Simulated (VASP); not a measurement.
# The cost of calculations on Sn3GeO8

The system is a crystal of composition Sn3GeO8. A run at the r²SCAN level (12 atoms, 6×6×6 k mesh) took 20 min in VASP, with 1 MPI rank on an AMD EPYC (Zen 5).

Cell: 12 atoms, space group R-3, edges of 5.071 Å, angles of 88.8°, 10.86 Å³ per atom. Single points with forces and stress, computed with VASP 6.6.1. Settings: a 6×6×6 k mesh; no spin polarisation. Hardware for each run: 1 MPI rank on an AMD EPYC (Zen 5).

| Method | Basis | Gap (eV) | Pressure (GPa) | Largest force (eV/Å) | Wall time |
| --- | --- | --- | --- | --- | --- |
| PBE | PAW (Ge_d, O, Sn_d), 600 eV | 0.59 | 0.3 | 0.014 | 5.2 min |
| r²SCAN | PAW (Ge_d, O, Sn_d), 660 eV | 1.16 | −8.4 | 0.065 | 20 min |

No ratio is drawn from the two times, since the runs differ in settings. The time of r²SCAN includes a first step with PBE, which took 4.6 min.

Each step of the r²SCAN run was launched with `mpirun -np 1 vasp_std > vasp.out`.

Times are wall-clock times, each measured once on a host shared with other jobs, which makes it rough. Gaps are read on the k mesh, which can miss the band edges. Results belong to these settings; their convergence is not shown here.
